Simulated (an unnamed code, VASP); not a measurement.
# Timings for KAg3Se2: PBE and r²SCAN

The system is a crystal of composition KAg3Se2. A relaxation of cell and atoms at the r²SCAN+rVV10 level (6 atoms, 6×6×6 k mesh) took 39 min in VASP, with 1 MPI rank on an AMD EPYC (Zen 5).

Starting cell: 6 atoms, space group P6/mmm, edges of 6.245, 6.245 and 4.103 Å, angles of 90°, 90° and 120°, 23.10 Å³ per atom. Relaxation of cell and atoms, computed with VASP 6.6.1. Settings: plane waves to 550 eV with PAW (Ag, K_sv, Se); a 6×6×6 k mesh; no spin polarisation. r²SCAN+rVV10 took 39 min with 1 MPI rank on an AMD EPYC (Zen 5). Result: relaxed volume 23.87 Å³/atom, no gap.

The time of r²SCAN+rVV10 includes a first relaxation with PBE, which took 5.3 min.

Starting cell: 6 atoms, space group P6/mmm, edges of 6.469, 6.469 and 3.939 Å, angles of 90°, 90° and 120°, 23.79 Å³ per atom. Relaxation of cell and atoms, computed with the unnamed code. Settings: plane waves to 420 eV with PAW; a 6×6×10 k mesh; no spin polarisation; PBE. Result: relaxed volume 24.94 Å³/atom, no gap.

Each step of the r²SCAN+rVV10 run was launched with `mpirun -np 1 vasp_std > vasp.out`.

Each time is the wall time of a single run on a host shared with other jobs, which makes it rough. The unnamed code was a development build of December 2026. Results belong to these settings; their convergence is not shown here.
